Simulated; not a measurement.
# LaCoSi at 4 levels of theory: results, times and hardware

The system is a crystal of composition LaCoSi. A run at the PBE0 level (6 atoms, 3×3×2 k mesh) needed 79 s, on 2 threads of an Arm Neoverse V1. Every run below took under ten minutes.

Starting cell: 6 atoms, space group P4/nmm, edges of 4.061, 4.061 and 7.304 Å, angles of 90°, 20.08 Å³ per atom. Relaxations of cell and atoms, computed with an electronic-structure code. Further output: populations. Settings: spin-polarised.
- PBE (plane waves to 420 eV with PAW; 10×10×6 mesh): 4.5 min on 4 threads of an Arm Neoverse N1; relaxed volume 20.08 Å³/atom, no gap, net moment 0.63 μB
- PBEsol (plane waves to 420 eV with PAW; 12×12×8 mesh; also fields on a grid): 9.4 min on 4 threads of an Arm Neoverse N1; relaxed volume 19.09 Å³/atom, no gap, net moment 0.54 μB
- r²SCAN (plane waves to 500 eV with PAW; 10×10×6 mesh; also fields on a grid): 5.5 min on 4 threads of an Arm Neoverse V1; relaxed volume 20.16 Å³/atom, no gap, net moment 0.77 μB

No ratio to PBE is drawn for r²SCAN, since the runs differ in hardware and settings.

Another cell: 6 atoms, space group P4/nmm, edges of 4.170, 4.170 and 6.843 Å, angles of 90°, 19.83 Å³ per atom. Single points with forces and stress, computed with an electronic-structure code. Settings: plane waves to 420 eV with PAW; no spin polarisation.
- PBE (4×4×3 mesh): 3.7 s on 1 thread of an Arm Neoverse V2; no gap, pressure −2.6 GPa, largest force 0.491 eV/Å
- PBE0 (3×3×2 mesh; also DOS, Bader charges, populations and fields on a grid): 79 s on 2 threads of an Arm Neoverse V1; no gap, pressure −3.8 GPa, largest force 0.516 eV/Å

No cost ratio is given, since the runs differ in hardware and settings.

The PBE0 run was launched with `dft run input.yaml --threads 2 --pin off --max-ram 5120MiB --backend cpu --events-out ev --progress --plain --runs-dir out`.

Each time is the wall time of a single run on a shared host, where other jobs can slow it. The program was a development build of December 2026, and later builds may differ in speed. With spin, its times can include a search for a lower state. The 3×3×2 mesh is coarse, and a denser one would cost more. Some runs may not have reached the lowest state. Results belong to these settings; their convergence is not shown here.
